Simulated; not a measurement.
# Timings for As5P4: PBE, MP2 and more

As5P4 has 9 atoms, and is taken here with a charge of −1 and with spin multiplicity 1. A run at the MP2/def2-SVPD level (286 basis functions) needed 36 s, on 4 threads of an Arm Neoverse V1, building on an earlier run. Every run below took under five minutes.

Neighbour distances: As–As 2.45 to 2.50 Å, As–P 2.35 to 2.43 Å, P–P 2.23 to 2.29 Å. Single points, computed with an electronic-structure code. Settings: no search from other starts; started from an earlier run. Each run used 4 threads of an Arm Neoverse V1.

| Method | Basis | Energy (hartree) | Correlation energy (hartree) | HOMO–LUMO gap (eV) | Wall time | Notes |
| --- | --- | --- | --- | --- | --- | --- |
| PBE-D4 | def2-SVPD (286 functions) | −12541.06676 | – | 1.46 | 12 s |  |
| r²SCAN-D4 | def2-TZVPD (442 functions) | −12545.00432 | – | 1.65 | 50 s |  |
| B3LYP-D4 | def2-TZVPD (442 functions) | −12545.43429 | – | 2.55 | 62 s |  |
| PBE0-D4 | def2-SVPD (286 functions) | −12541.47214 | – | 2.88 | 28 s |  |
| MP2 | def2-SVPD (286 functions) | −12534.03536 | −1.70061 | – | 36 s | 65 frozen orbitals |

No ratio to PBE-D4/def2-SVPD is drawn for the higher levels, because of different settings or a start from an earlier run.

The MP2/def2-SVPD run was launched with `dft run in.yaml --threads 4 --pin off --events-out ev --progress --plain --max-ram 6963MiB`.

Times are wall-clock times, each measured once on a host shared with other jobs, which makes it rough. The times of the program are those of a development build of December 2026. Results belong to these settings; their convergence is not shown here.
